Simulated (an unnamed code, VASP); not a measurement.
# What r²SCAN cost for Rb2TeO3

The system is a crystal of composition Rb2TeO3. A relaxation of cell and atoms at the r²SCAN+rVV10 level (6 atoms, 6×6×6 k mesh) took 24 min in VASP, with 1 MPI rank on an Intel Xeon.

Starting cell: 6 atoms, space group R-3m, edges of 4.732 Å, angles of 80.3°, 16.98 Å³ per atom. Relaxation of cell and atoms, run with VASP 6.6.1. Settings: plane waves to 660 eV with PAW (O, Rb_sv, Te); a 6×6×6 k mesh; no spin polarisation. r²SCAN+rVV10 took 24 min with 1 MPI rank on an Intel Xeon. Result: relaxed volume 17.00 Å³/atom, no gap.

The time of r²SCAN+rVV10 includes a first relaxation with PBE, which took 6.3 min.

Starting cell: 6 atoms, space group R-3m, edges of 5.653 Å, angles of 64.5°, 23.37 Å³ per atom. Relaxation of cell and atoms, run with the unnamed code. Further output: fields on a grid. Settings: plane waves to 420 eV with PAW; a 4×4×4 k mesh; no spin polarisation; PBEsol. Result: relaxed volume 16.98 Å³/atom, no gap.

Each step of the r²SCAN+rVV10 run was launched with `mpirun -np 1 vasp_std > vasp.out`.

Times are wall-clock times, each measured once on a shared host, where other jobs can slow it. The unnamed code was a development build of December 2026. The results hold for the settings shown, and need not be converged.
